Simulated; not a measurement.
# What r²SCAN and PBE0 cost for InSi2H4O

InSi2H4O has 8 atoms, and is taken here with a charge of +1 and with spin multiplicity 3, which need not be its ground state. A run at the PBE0/def2-TZVPD level (218 basis functions) finished in 20 s, on 1 thread of an Intel Xeon Platinum 8488C (Sapphire Rapids). Every run below took under a minute.

Neighbour distances: In–O 2.50 Å, Si–O 1.70 to 1.75 Å, Si–H 1.48 to 1.60 Å. Single point, computed with an electronic-structure code. Settings: def2-TZVPD (218 functions); unrestricted; core potential. PBE0 took 20 s on 1 thread of an Intel Xeon Platinum 8488C (Sapphire Rapids). Result: energy −846.21797 hartree.

Another geometry was used too. Neighbour distances: In–O 2.41 Å, Si–O 1.67 to 1.69 Å, Si–H 1.46 to 1.55 Å. Single point, computed with an electronic-structure code. Settings: def2-SVP (96 functions); unrestricted; no search from other starts; core potential. r²SCAN-D4 took 4.8 s on 1 thread of an Intel Xeon Platinum 8488C (Sapphire Rapids). Result: energy −846.22731 hartree.

The PBE0/def2-TZVPD run was launched with `dft run input.yaml --threads 1 --pin off --max-ram 2610MiB --events-out events.jsonl --progress --plain --runs-dir runs`.

Each time is the wall time of a single run on a shared host, where other jobs can slow it. The times of the program are those of a development build of December 2026. Unless noted, its times include a search for a lower state from other starts. The results hold for the settings shown, and need not be converged.
